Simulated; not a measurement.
# Zr2 at 10 levels of theory: results, times and hardware

Zr2 has 2 atoms, and is taken here as neutral and with spin multiplicity 1. A run at the CCSDT(Q)/def2-TZVPP level (112 basis functions) took 53 s, on one NVIDIA H100 GPU and 2 threads of an AMD EPYC 7R13 (Zen 3).

Neighbour distances: Zr–Zr 2.23 Å. Single points, computed with an electronic-structure code. Settings: core potential.

| Method | Basis | Energy (hartree) | Correlation energy (hartree) | Wall time | Hardware | Notes |
| --- | --- | --- | --- | --- | --- | --- |
| PBE | def2-TZVPP (112 functions) | −93.93607 | – | 2.2 min | 1 thread, AMD EPYC 7R13 (Zen 3) | unrestricted |
| r²SCAN | def2-TZVPP (112 functions) | −93.93270 | – | 9.4 min | 1 thread, AMD EPYC 7R13 (Zen 3) | unrestricted; also forces |
| HF | def2-TZVPP (112 functions) | −92.84033 | – | 38 s | 1 thread, AMD EPYC 7R13 (Zen 3) | unrestricted |
| B3LYP | def2-TZVPP (112 functions) | −93.92774 | – | 1.9 min | 1 thread, AMD EPYC 7R13 (Zen 3) | unrestricted |
| ωB97M-V | def2-TZVPP (112 functions) | −93.70282 | – | 5.4 min | 1 thread, AMD EPYC 7R13 (Zen 3) | unrestricted; also forces |
| ωB97X-V | def2-TZVPP (112 functions) | −93.78792 | – | 3.6 min | 1 thread, AMD EPYC 7R13 (Zen 3) | unrestricted |
| B2PLYP | def2-TZVPP (112 functions) | −93.58374 | – | 97 s | 1 thread, AMD EPYC 7R13 (Zen 3) | 8 frozen orbitals; unrestricted |
| RPA@PBE | def2-TZVPP (112 functions) | −93.19272 | −0.40470 | 1.8 min | 1 thread, AMD EPYC 7R13 (Zen 3) | 8 frozen orbitals; unrestricted |
| MRCISD+Q(8,8) | def2-SVP (62 functions) | −93.02495 | – | 28 s | 1 thread, Intel Xeon Platinum 8259CL (Cascade Lake) | frozen core |
| CCSDT(Q) | def2-TZVPP (112 functions) | −93.08713 | −0.28713 | 53 s | 1 × NVIDIA H100 + 2 threads, AMD EPYC 7R13 (Zen 3) | 8 frozen orbitals |

No ratio to PBE/def2-TZVPP is drawn for the higher levels, because of different hardware or settings or searches for a lower state. ⟨S²⟩ of the unrestricted determinant reaches 2.10, against 0.00 for a pure spin state. The T1 diagnostic reaches 0.045, so coupled cluster is less dependable here than usual.

The CCSDT(Q)/def2-TZVPP run was launched with `dft run in.yaml --threads 2 --pin off --events-out ev --progress --plain --max-ram 24576MiB --backend cuda --devices 0, --max-vram 18GiB`.

Times are wall-clock times, each measured once on a host shared with other jobs, which makes it rough. Other jobs may have used the GPU too. The program was a development build of December 2026, and later builds may differ in speed. Unless noted, its times include a search for a lower state from other starts. The results hold for the settings shown, and need not be converged.
